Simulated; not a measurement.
# How long does r²SCAN take for MnSe2?

The system is a slab of composition MnSe2. A relaxation of the atoms and part of the cell at the r²SCAN level (3 atoms, 15×15×1 k mesh) took 3.3 min, on 2 threads of an Intel Xeon 6975P-C (Granite Rapids). Every run below took under five minutes.

Starting cell: 3 atoms, edges of 3.595, 3.595 and 32.000 Å, angles of 90°, 90° and 120°. Relaxations of the atoms and part of the cell, run with an electronic-structure code. Further output: populations and fields on a grid. Settings: a 15×15×1 k mesh; spin-polarised. Hardware for each run: 2 threads of an Intel Xeon 6975P-C (Granite Rapids).
- LDA (plane waves to 420 eV with PAW): 1.9 min; no gap, net moment 2.39 μB
- PBE (plane waves to 420 eV with PAW): 89 s; no gap, net moment 2.80 μB
- r²SCAN (plane waves to 500 eV with PAW): 3.3 min; gap 0.10 eV, net moment 3.00 μB

No ratio to PBE is drawn for r²SCAN, since the runs differ in settings.

The r²SCAN run was launched with `dft run input.yaml --threads 2 --pin off --max-ram 5120MiB --backend cpu --events-out ev --progress --plain --runs-dir out`.

Each time is the wall time of a single run on a shared host, where other jobs can slow it. The times of the program are those of a development build of December 2026. With spin, its times can include a search for a lower state. Gaps lie between the cell's highest filled and lowest empty level on the k mesh. Some runs may not have reached the lowest state. The results hold for the settings shown, and need not be converged.
